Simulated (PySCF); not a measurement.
# What KT3 and PBE0 cost for C11H27ClS2Si2

C11H27ClS2Si2 (SMILES CCCCS[Si](C)(C)[Si](C)(Cl)SCCCC) has 43 atoms, and is taken here as neutral and with spin multiplicity 1. An NMR calculation at the PBE0/pcSseg-2 level (989 basis functions) took 1.8 min in PySCF, on 4 threads of an Arm Neoverse V1. Every run below took under five minutes.

Neighbour distances include: Si–Cl 2.10 Å, Si–S 2.14 to 2.15 Å, Si–Si 2.34 Å, C–S 1.83 to 1.84 Å. NMR calculations, computed with PySCF 2.14.0 (with in-house routines). Settings: pcSseg-2 (989 functions); density fitting. Each one ran with 4 threads of an Arm Neoverse V1.
- KT3: 40 s; mean C shielding 158.4 ppm, mean H shielding 30.12 ppm, HOMO–LUMO gap 4.57 eV
- PBE0: 1.8 min; mean C shielding 162.5 ppm, mean H shielding 30.07 ppm, HOMO–LUMO gap 6.54 eV

No cost ratio is given, since the runs differ in settings.

Each time is the wall time of a single run on a host shared with other jobs, which makes it rough. The results hold for the settings shown, and need not be converged.
